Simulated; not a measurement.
# How long does CCSD(T) take for GaAlH3OCl?

GaAlH3OCl has 7 atoms, and is taken here with a charge of +1 and with spin multiplicity 2. A run at the CCSD(T)/def2-SVP level (97 basis functions) finished in 14 s, on 2 threads of an Arm Neoverse V2.

Neighbour distances include: Ga–Cl 2.80 Å, Ga–O 2.25 Å, Al–Cl 2.24 Å, Al–H 1.60 Å. Single points, run with an electronic-structure code. Settings: unrestricted. Each run used 2 threads of an Arm Neoverse V2.

| Method | Basis | Energy (hartree) | Correlation energy (hartree) | Wall time | Notes |
| --- | --- | --- | --- | --- | --- |
| MP2 | def2-TZVPP (205 functions) | −2701.87498 | −0.68846 | 8.7 s | 20 frozen orbitals |
| CCSD(T) | def2-SVP (97 functions) | −2701.20338 | −0.59959 | 14 s | 20 frozen orbitals |

No ratio is drawn from the two times, since the runs differ in settings.

Another geometry was used too. Neighbour distances include: Ga–Cl 2.55 Å, Ga–O 2.31 Å, Al–Cl 2.09 Å, Al–H 1.56 Å. Single point, run with an electronic-structure code. Settings: def2-SVP (97 functions); unrestricted; no search from other starts. r²SCAN-D4 took 2.4 s on 2 threads of an Arm Neoverse V2. Result: energy −2703.68376 hartree.

The CCSD(T)/def2-SVP run was launched with `dft run input.yaml --threads 2 --pin off --max-ram 4350MiB --events-out events.jsonl --progress --plain --runs-dir runs`.

Each time is the wall time of a single run on a shared host, where other jobs can slow it. The times of the program are those of a development build of December 2026. Unless noted, its times include a search for a lower state from other starts. Results belong to these settings; their convergence is not shown here.
